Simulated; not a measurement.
# BH3SClF at 2 levels of theory: results, times and hardware

BH3SClF has 7 atoms, and is taken here as neutral and with spin multiplicity 1. A geometry optimisation at the PBE0-D4/def2-SVP level (79 basis functions) needed 35 s, on 1 thread of an Arm Neoverse V1.

Neighbour distances at the start include: B–Cl 1.74 Å, B–S 1.86 Å, S–H 1.35 Å, F–H 0.92 Å. No bond of normal length joins BH2SCl and HF, which come within 2.52 Å. Geometry optimisation, run with an electronic-structure code. Settings: def2-SVP (79 functions). PBE0-D4 took 35 s on 1 thread of an Arm Neoverse V1. Result: energy −984.16604 hartree, dipole 2.18 D.

Neighbour distances at the start include: B–Cl 1.75 Å, B–S 1.86 Å, S–H 1.36 Å, F–H 0.93 Å. No bond of normal length joins BH2SCl and HF, which come within 2.53 Å. Geometry optimisation, computed with an electronic-structure code. Settings: def2-SVP (79 functions). B3LYP took 40 s on 1 thread of an Arm Neoverse V1. Result: energy −984.61719 hartree, dipole 2.26 D.

The PBE0-D4 run was launched with `dft run input.yaml --threads 1 --pin off --max-ram 2048MiB --backend cpu --events-out ev --progress --plain --runs-dir out`.

Times are wall-clock times, each measured once on a shared host, where other jobs can slow it. The times of the program are those of a development build of December 2026. Unless noted, its times include a search for a lower state from other starts. Results belong to these settings; their convergence is not shown here.
